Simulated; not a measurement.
How long does CCSD(T) take for CH9SbSi2?

CH9SbSi2 (SMILES [SiH3]C[SiH2][SbH2]) has 13 atoms, and is taken here as neutral and with spin multiplicity 1. A run at the CCSD(T)/def2-TZVPP level (291 basis functions) took 6.9 min, on 4 threads of an Arm Neoverse V1.

Neighbour distances include: Si–Sb 2.58 Å, Si–C 1.87 to 1.88 Å, Sb–H 1.71 Å, Si–H 1.49 Å. Single points, computed with an electronic-structure code. Settings: core potential. Each one ran with 4 threads of an Arm Neoverse V1.

Method      Basis                       Energy (hartree)  Correlation energy (hartree)  HOMO–LUMO gap (eV)  Dipole (D)  Wall time  Notes
LDA         def2-TZVPP (291 functions)  −859.66007        –                             4.90                –           2.8 s
revPBE-D4   def2-TZVPP (291 functions)  −862.73358        –                             4.99                –           3.7 s
B97M-V      def2-TZVPP (291 functions)  −862.64524        –                             5.22                –           16 s
r²SCAN-D4   def2-TZVPP (291 functions)  −862.80634        –                             5.43                1.16        8.5 s      also forces
HSE06-D4    def2-TZVPP (291 functions)  −862.48867        –                             5.91                –           6.0 s
PBE0-D4     def2-TZVPP (291 functions)  −862.50787        –                             6.65                –           6.0 s
r²SCAN0-D4  def2-TZVPP (291 functions)  −862.76785        –                             6.96                –           8.0 s
B2PLYP      def2-TZVPP (291 functions)  −862.28998        –                             –                   –           10 s       15 frozen orbitals
MP2         def2-QZVPP (549 functions)  −861.35511        −1.06361                      –                   –           42 s       15 frozen orbitals
RPA@PBE     def2-TZVPP (291 functions)  −861.54668        −1.33915                      –                   –           9.0 s      15 frozen orbitals
CCSD(T)     def2-TZVPP (291 functions)  −861.14632        −0.87658                      –                   –           6.9 min    15 frozen orbitals

With matching settings and hardware, B2PLYP/def2-TZVPP took about 0.62 times as long as B97M-V/def2-TZVPP, RPA@PBE/def2-TZVPP about 0.56 times and CCSD(T)/def2-TZVPP about 26 times. A ratio under one can come from fewer iterations or a quieter host. No ratio to B97M-V/def2-TZVPP is drawn for MP2/def2-QZVPP, since the runs differ in settings.

The CCSD(T)/def2-TZVPP run was launched with:
    dft run in.yaml --threads 4 --pin off --events-out ev --progress --plain --max-ram 10444MiB

Times are wall-clock times, each measured once on a shared host, where other jobs can slow it. The times of the program are those of a development build of December 2026. Unless noted, its times include a search for a lower state from other starts. The results hold for the settings shown, and need not be converged.
